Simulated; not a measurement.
# How long does PBE0 take for VO3?

VO3 has 4 atoms, and is taken here with a charge of +1 and with spin multiplicity 3, which need not be its ground state. A run at the PBE0-D4/def2-TZVP level (138 basis functions) finished in 3.9 s, on 4 threads of an Arm Neoverse V2. Every run below took under ten seconds.

Neighbour distances: V–O 1.58 to 1.79 Å, O–O 1.42 Å. Single points, computed with an electronic-structure code. Settings: def2-TZVP (138 functions); unrestricted; no search from other starts. Each run used 4 threads of an Arm Neoverse V2.
- PBE-D4 (started from an earlier run): 2.1 s; energy −1168.97745 hartree
- r²SCAN-D4 (started from an earlier run): 4.4 s; energy −1169.27139 hartree
- PBE0-D4: 3.9 s; energy −1168.92945 hartree

No ratio to PBE-D4 is drawn for r²SCAN-D4 or PBE0-D4, because of different settings or a start from an earlier run.

The PBE0-D4 run was launched with `dft run in.yaml --threads 4 --pin off --events-out ev --progress --plain --max-ram 3916MiB`.

Times are wall-clock times, each measured once on a host shared with other jobs, which makes it rough. The program was a development build of December 2026, and later builds may differ in speed. The results hold for the settings shown, and need not be converged.
